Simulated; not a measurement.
C3H6FNO2Si at 8 levels of theory: results, times and hardware

C3H6FNO2Si (SMILES CO[Si](F)(C#N)OC) has 14 atoms, and is taken here as neutral and with spin multiplicity 1. A run at the CCSD(T)/def2-TZVPP level (343 basis functions) finished in 50 s, on one NVIDIA H100 GPU and 2 threads of an AMD EPYC 7R13 (Zen 3). Every run below took under a minute.

Neighbour distances include: Si–F 1.58 Å, Si–O 1.60 to 1.61 Å, Si–C 1.85 Å, C–O 1.42 Å. Single points, computed with an electronic-structure code. Each one ran with one NVIDIA H100 GPU and 2 threads of an AMD EPYC 7R13 (Zen 3).

Method     Basis                       Energy (hartree)  Correlation energy (hartree)  HOMO–LUMO gap (eV)  Dipole (D)  Wall time  Notes
PBE-D4     def2-TZVPP (343 functions)  −712.18388        –                             6.07                3.27        32 s       also forces
r²SCAN-D4  def2-TZVPP (343 functions)  −712.56499        –                             6.61                3.31        30 s       also forces
B3LYP-D4   def2-TZVPP (343 functions)  −712.84644        –                             8.20                3.30        28 s       also forces
PBE0-D4    def2-TZVPP (343 functions)  −712.22251        –                             8.69                –           24 s
ωB97X-V    def2-TZVPP (343 functions)  −712.62155        –                             13.46               –           34 s
B2PLYP     def2-TZVPP (343 functions)  −712.39893        –                             –                   –           34 s       12 frozen orbitals
MP2        def2-QZVPP (649 functions)  −711.65555        −1.61884                      –                   –           30 s       12 frozen orbitals
CCSD(T)    def2-TZVPP (343 functions)  −711.60171        −1.59444                      –                   –           50 s       12 frozen orbitals

No ratio to PBE-D4/def2-TZVPP is drawn for the higher levels, because of different settings or a GPU on a shared host.

The CCSD(T)/def2-TZVPP run was launched with:
    dft run in.yaml --threads 2 --pin off --events-out ev --progress --plain --max-ram 32768MiB --backend cuda --devices 0, --max-vram 18GiB

Times are wall-clock times, each measured once on a host shared with other jobs, which makes it rough. Other jobs may have used the GPU too. The times of the program are those of a development build of December 2026. Unless noted, its times include a search for a lower state from other starts. Results belong to these settings; their convergence is not shown here.
